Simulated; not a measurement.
# How long does PBE0 take for CH2OSSi?

CH2OSSi (SMILES O=[Si]=CS) has 6 atoms, and is taken here as neutral and with spin multiplicity 1. A geometry optimisation at the PBE0-D4/def2-TZVP level (148 basis functions) took 71 s, on 2 threads of an Arm Neoverse N1.

Neighbour distances at the start include: Si–O 1.50 Å, C–S 1.83 Å, Si–C 1.77 Å, S–H 1.34 Å. Geometry optimisations, run with an electronic-structure code.

| Method | Basis | Energy (hartree) | Dipole (D) | Wall time | Hardware |
| --- | --- | --- | --- | --- | --- |
| PBE | def2-SVP (74 functions) | −801.39957 | 3.02 | 23 s | 1 thread, Intel Xeon Platinum 8488C (Sapphire Rapids) |
| PBE0-D4 | def2-TZVP (148 functions) | −801.84270 | 3.81 | 71 s | 2 threads, Arm Neoverse N1 |

No cost ratio is given, since the runs differ in hardware and settings.

The PBE0-D4/def2-TZVP run was launched with `dft run in.yaml --threads 2 --pin off --events-out ev --progress --plain --max-ram 4352MiB`.

Each time is the wall time of a single run on a host shared with other jobs, which makes it rough. The program was a development build of December 2026, and later builds may differ in speed. Unless noted, its times include a search for a lower state from other starts. The results hold for the settings shown, and need not be converged.
